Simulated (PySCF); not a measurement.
# Timings for C4H12SeSi: mPW1PW91 and PBE0

C4H12SeSi (SMILES CCC[SiH](C)[SeH]) has 18 atoms, and is taken here as neutral and with spin multiplicity 1. A TDDFT calculation at the PBE0/def2-SVPD level (241 basis functions) finished in 62 s in PySCF, on 1 thread of an Intel Xeon Platinum 8488C (Sapphire Rapids). Every run below took under five minutes.

Neighbour distances include: Si–Se 2.31 Å, Si–C 1.90 to 1.91 Å, C–C 1.52 to 1.53 Å, Se–H 1.43 Å. TDDFT calculations with polarisability, run with PySCF 2.14.0 (with in-house routines). Settings: density fitting. Hardware for each run: 1 thread of an Intel Xeon Platinum 8488C (Sapphire Rapids).

| Method | Basis | Lowest singlet excitation (eV) | HOMO–LUMO gap (eV) | Wall time | Notes |
| --- | --- | --- | --- | --- | --- |
| PBE0 | def2-SVPD (241 functions) | 5.49 | 6.91 | 62 s | 6 singlets and 2 triplets |
| mPW1PW91 | ANO-RCC-VDZP (161 functions) | 5.54 | 6.87 | 45 s | 1 singlet and 5 triplets |

No ratio is drawn from the two times, since the runs differ in settings.

Each time is the wall time of a single run on a host shared with other jobs, which makes it rough. Results belong to these settings; their convergence is not shown here.
